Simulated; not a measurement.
# How long does r²SCAN take for GaGeH5OF?

GaGeH5OF has 9 atoms, and is taken here with a charge of +1 and with spin multiplicity 1. A run at the r²SCAN-D4/def2-SVP level (117 basis functions) took 1.1 s, on 2 threads of an Intel Xeon 6975P-C (Granite Rapids). Every run below took under ten seconds.

Neighbour distances include: Ge–F 2.19 Å, Ga–F 1.96 Å, Ge–O 1.67 Å, Ge–H 1.49 to 1.51 Å. Single points, computed with an electronic-structure code. Each run used 2 threads of an Intel Xeon 6975P-C (Granite Rapids).

| Method | Basis | Energy (hartree) | HOMO–LUMO gap (eV) | Wall time | Notes |
| --- | --- | --- | --- | --- | --- |
| r²SCAN-D4 | def2-SVP (117 functions) | −4178.96566 | 6.08 | 1.1 s | no search from other starts |
| HF | STO-3G (51 functions) | −4127.26322 | – | 0.24 s |  |

No ratio is drawn from the two times, since the runs differ in settings.

The r²SCAN-D4/def2-SVP run was launched with `dft run input.yaml --threads 2 --pin off --max-ram 4350MiB --events-out events.jsonl --progress --plain --runs-dir runs`.

Each time is the wall time of a single run on a host shared with other jobs, which makes it rough. The times of the program are those of a development build of December 2026. Unless noted, its times include a search for a lower state from other starts. Results belong to these settings; their convergence is not shown here.
